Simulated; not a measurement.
# The cost of calculations on ZnH3OCl

ZnH3OCl has 6 atoms, and is taken here as neutral and with spin multiplicity 1. A geometry optimisation at the PBE0/def2-SVP level (78 basis functions) took 45 s, on 1 thread of an Arm Neoverse V2. Every run below took under a minute.

Neighbour distances at the start: Zn–Cl 2.11 Å, Zn–H 1.56 Å, O–H 0.96 to 0.99 Å. No bond of normal length joins ZnHCl and H2O, which come within 1.87 Å. Geometry optimisation, computed with an electronic-structure code. Settings: def2-SVP (78 functions). PBE0 took 45 s on 1 thread of an Arm Neoverse V2. Result: energy −2315.73550 hartree, dipole 4.03 D.

Neighbour distances at the start: Zn–Cl 2.11 Å, Zn–H 1.56 Å, O–H 0.98 to 1.00 Å. No bond of normal length joins ZnHCl and H2O, which come within 1.87 Å. Geometry optimisation, run with an electronic-structure code. Settings: def2-SVP (78 functions). PBE-D4 took 19 s on 1 thread of an Intel Xeon 6975P-C (Granite Rapids). Result: energy −2315.66636 hartree, dipole 3.33 D.

The PBE0 run was launched with `dft run input.yaml --threads 1 --pin off --max-ram 2048MiB --backend cpu --events-out ev --progress --plain --runs-dir out`.

Times are wall-clock times, each measured once on a host shared with other jobs, which makes it rough. The program was a development build of December 2026, and later builds may differ in speed. Unless noted, its times include a search for a lower state from other starts. Results belong to these settings; their convergence is not shown here.
